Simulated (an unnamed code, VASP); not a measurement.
# CsCu2Br3 at 2 levels of theory: results, times and hardware

The system is a crystal of composition CsCu2Br3. A relaxation of cell and atoms at the r²SCAN+rVV10 level (6 atoms, 4×4×6 k mesh) finished in 83 s in the unnamed code, on 2 threads of an AMD EPYC 9R45 (Zen 5).

Starting cell: 6 atoms, space group Cmmm, edges of 7.539, 7.539 and 3.907 Å, angles of 90°, 90° and 130.6°, 28.11 Å³ per atom. Relaxation of cell and atoms, computed with the unnamed code. Settings: plane waves to 500 eV with PAW; a 4×4×6 k mesh; no spin polarisation. r²SCAN+rVV10 took 83 s on 2 threads of an AMD EPYC 9R45 (Zen 5). Result: relaxed volume 28.95 Å³/atom, gap 0.17 eV.

The cell is the same as at the start above. Single point with forces and stress, computed with VASP 6.6.1. Settings: plane waves to 600 eV with PAW (Br, Cs_sv, Cu); a 4×4×4 k mesh; no spin polarisation. PBEsol result: no gap, pressure 0.1 GPa, largest force 0.010 eV/Å.

The r²SCAN+rVV10 run was launched with `dft run input.yaml --threads 2 --pin off --max-ram 2211MiB --backend cpu --events-out ev --progress --plain --runs-dir out`.

Times are wall-clock times, each measured once on a shared host, where other jobs can slow it. The times of the unnamed code are those of a development build of December 2026. Gaps are read on the k mesh, which can miss the band edges. The results hold for the settings shown, and need not be converged.
